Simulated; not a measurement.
# The cost of calculations on MgSi2H2Te

MgSi2H2Te has 6 atoms, and is taken here as neutral and with spin multiplicity 1. A run at the r²SCAN-D4/def2-SVP level (90 basis functions) finished in 3.6 s, on 1 thread of an Arm Neoverse V2. Every run below took under ten seconds.

Neighbour distances: Si–Te 2.37 Å, Si–Si 2.33 Å, Mg–Si 2.46 Å, Si–H 1.47 Å. No bond of normal length joins MgSi2HTe and H, which come within 2.42 Å. Single points, computed with an electronic-structure code. Each run used 1 thread of an Arm Neoverse V2.
- r²SCAN-D4 (def2-SVP, 90 functions; no search from other starts; core potential): 3.6 s; energy −1047.97593 hartree
- HF (STO-3G, 56 functions): 0.89 s; energy −7316.39432 hartree

No ratio is drawn from the two times, since the runs differ in settings.

The r²SCAN-D4/def2-SVP run was launched with `dft run input.yaml --threads 1 --pin off --max-ram 2610MiB --events-out events.jsonl --progress --plain --runs-dir runs`.

Times are wall-clock times, each measured once on a shared host, where other jobs can slow it. The program was a development build of December 2026, and later builds may differ in speed. Unless noted, its times include a search for a lower state from other starts. Results belong to these settings; their convergence is not shown here.
